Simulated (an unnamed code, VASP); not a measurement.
# YBBr6: PBEsol and r²SCAN

The system is a periodic cell of composition YBBr6. A relaxation of cell and atoms at the r²SCAN+rVV10 level (8 atoms, 4×6×4 k mesh) needed 2.4 min in the unnamed code, on 4 threads of an Arm Neoverse V1.

Starting cell: 8 atoms, edges of 6.360, 6.369 and 6.886 Å, angles of 62.4°, 90° and 60°, 25.50 Å³ per atom. Relaxation of cell and atoms, run with the unnamed code. Settings: plane waves to 500 eV with PAW; a 4×6×4 k mesh; no spin polarisation. r²SCAN+rVV10 took 2.4 min on 4 threads of an Arm Neoverse V1. Result: relaxed volume 25.88 Å³/atom, gap 1.79 eV.

The cell is the same as at the start above. Single point with forces, stress and fields on a grid, run with VASP 6.6.1. Settings: plane waves to 500 eV with PAW (B, Br, Y_sv); a 4×4×4 k mesh; no spin polarisation; PBEsol. Result: gap 1.59 eV, pressure 0.0 GPa, largest force 0.008 eV/Å.

The r²SCAN+rVV10 run was launched with `dft run input.yaml --threads 4 --pin off --max-ram 4608MiB --backend cpu --events-out ev --progress --plain --runs-dir out`.

Times are wall-clock times, each measured once on a shared host, where other jobs can slow it. The times of the unnamed code are those of a development build of December 2026. Gaps are read on the k mesh, which can miss the band edges. The results hold for the settings shown, and need not be converged.
